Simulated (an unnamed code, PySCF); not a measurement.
# The cost of calculations on C2H10OSi2

C2H10OSi2 (SMILES CCO[SiH2][SiH3]) has 15 atoms, and is taken here as neutral and with spin multiplicity 1. An NMR calculation at the PBE0/cc-pVTZ level (298 basis functions) took 40 s in PySCF, on 1 thread of an Arm Neoverse V2.

Neighbour distances include: Si–Si 2.34 Å, Si–O 1.67 Å, C–O 1.41 Å, C–C 1.51 Å. NMR calculation with field gradients, computed with PySCF 2.14.0 (with in-house routines). Settings: cc-pVTZ (298 functions); density fitting. PBE0 took 40 s on 1 thread of an Arm Neoverse V2. Result: mean C shielding 144.8 ppm, mean H shielding 28.09 ppm, HOMO–LUMO gap 7.92 eV.

Neighbour distances at the start include: Si–Si 2.29 Å, Si–O 1.77 Å, C–O 1.41 Å, C–C 1.46 Å. Geometry optimisation, run with the unnamed code. Settings: STO-3G (43 functions); LDA. Result: energy −724.01205 hartree, dipole 0.89 D.

Times are wall-clock times, each measured once on a host shared with other jobs, which makes it rough. The results hold for the settings shown, and need not be converged.
